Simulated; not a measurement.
# How long does r²SCAN take for LiGeSbN2?

The system is a crystal of composition LiGeSbN2. A run at the r²SCAN level (10 atoms, 6×6×6 k mesh) needed 37 s, on 1 thread of an Intel Xeon 6975P-C (Granite Rapids). Every run below took under five minutes.

Starting cell: 10 atoms, space group C2/c, edges of 6.583, 6.583 and 5.191 Å, angles of 99.2°, 99.2° and 125.4°, 17.20 Å³ per atom. Relaxation of cell and atoms, computed with an electronic-structure code. Settings: plane waves to 420 eV with PAW; a 6×6×6 k mesh; no spin polarisation. PBE took 3.0 min on 1 thread of an Intel Xeon 6975P-C (Granite Rapids). Result: relaxed volume 17.43 Å³/atom, no gap.

Another cell: 10 atoms, space group C2/c, edges of 6.691, 6.691 and 5.181 Å, angles of 99.6°, 99.6° and 126.1°, 17.43 Å³ per atom. Single point with forces and stress, computed with an electronic-structure code. Settings: plane waves to 500 eV with PAW; a 6×6×6 k mesh; no spin polarisation. r²SCAN took 37 s on 1 thread of an Intel Xeon 6975P-C (Granite Rapids). Result: no gap, pressure −2.9 GPa, largest force 0.464 eV/Å.

The r²SCAN run was launched with `dft run input.yaml --threads 1 --pin off --max-ram 2560MiB --backend cpu --events-out ev --progress --plain --runs-dir out`.

Each time is the wall time of a single run on a shared host, where other jobs can slow it. The times of the program are those of a development build of December 2026. Results belong to these settings; their convergence is not shown here.
